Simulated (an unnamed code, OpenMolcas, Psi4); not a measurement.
# What PBE and CCSD cost for SnCl2F2

SnCl2F2 has 5 atoms, and is taken here with a charge of +1 and with spin multiplicity 2. A run at the CCSD/def2-SVP level (90 basis functions) needed 1.8 min in Psi4, on 1 thread of an Intel Xeon 6975P-C (Granite Rapids).

Neighbour distances: Sn–Cl 2.27 Å, Sn–F 1.89 Å. Single points, run with Psi4 1.11. Settings: def2-SVP (90 functions); unrestricted; core potential. Hardware for each run: 1 thread of an Intel Xeon 6975P-C (Granite Rapids).

| Method | Energy (hartree) | Correlation energy (hartree) | Wall time | Notes |
| --- | --- | --- | --- | --- |
| PBE | −1333.06625 | – | 34 s | also forces |
| r²SCAN | −1333.56109 | – | 44 s |  |
| HF | −1330.44329 | – | 8.4 s | also forces |
| B3LYP | −1333.70601 | – | 17 s |  |
| PBE0 | −1333.12216 | – | 24 s | also forces |
| ωB97M-V | −1333.46280 | – | 2.0 min |  |
| DSD-PBEP86 | −1332.14682 | – | 21 s | 16 frozen orbitals; density fitting for correlation |
| MP2 | −1331.17854 | −0.73525 | 7.2 s | 16 frozen orbitals |
| MP3 | −1331.19518 | −0.75189 | 11 s | 16 frozen orbitals |
| CCSD | −1331.21066 | −0.76737 | 1.8 min | 16 frozen orbitals |

At the same numerical settings on the same kind of machine, MP3 took about 1.6 times as long as MP2, and CCSD about 15 times. MP2 gives 96 % of the correlation energy of CCSD.

Another geometry was used too. Neighbour distances: Sn–Cl 2.41 Å, Sn–F 1.89 Å. Single points, run with the unnamed code. Settings: def2-SVP (90 functions); unrestricted; core potential. Hardware for each run: 1 thread of an Intel Xeon Platinum 8259CL (Cascade Lake).

| Method | Energy (hartree) | Correlation energy (hartree) | Notes |
| --- | --- | --- | --- |
| PBE | −1333.08626 | – |  |
| r²SCAN | −1333.58102 | – |  |
| HF | −1330.47029 | – |  |
| ωB97M-V | −1333.49257 | – |  |
| B2PLYP | −1332.92708 | – | 16 frozen orbitals |
| MP2 | −1331.21060 | −0.74031 | 16 frozen orbitals |
| RPA@PBE | −1331.55275 | −1.16252 | 16 frozen orbitals |

No ratio to PBE is drawn for the higher levels, because of searches for a lower state.

Neighbour distances: Sn–Cl 2.27 Å, Sn–F 1.89 Å. Single points, computed with OpenMolcas 26.06. Settings: def2-SVP (90 functions); unrestricted; core potential. Each run used 1 thread of an Intel Xeon 6975P-C (Granite Rapids).

| Method | Energy (hartree) |
| --- | --- |
| PBE | −1347.71987 |
| r²SCAN | −1333.56105 |
| HF | −1330.44329 |
| B3LYP | −1333.70598 |

⟨S²⟩ of the unrestricted determinant reaches 20.70, against 0.75 for a pure spin state.

The CCSD run was launched with `psi4 --qcschema job.json -n 1 --memory 2200MB`.

Each time is the wall time of a single run on a host shared with other jobs, which makes it rough. The results hold for the settings shown, and need not be converged.
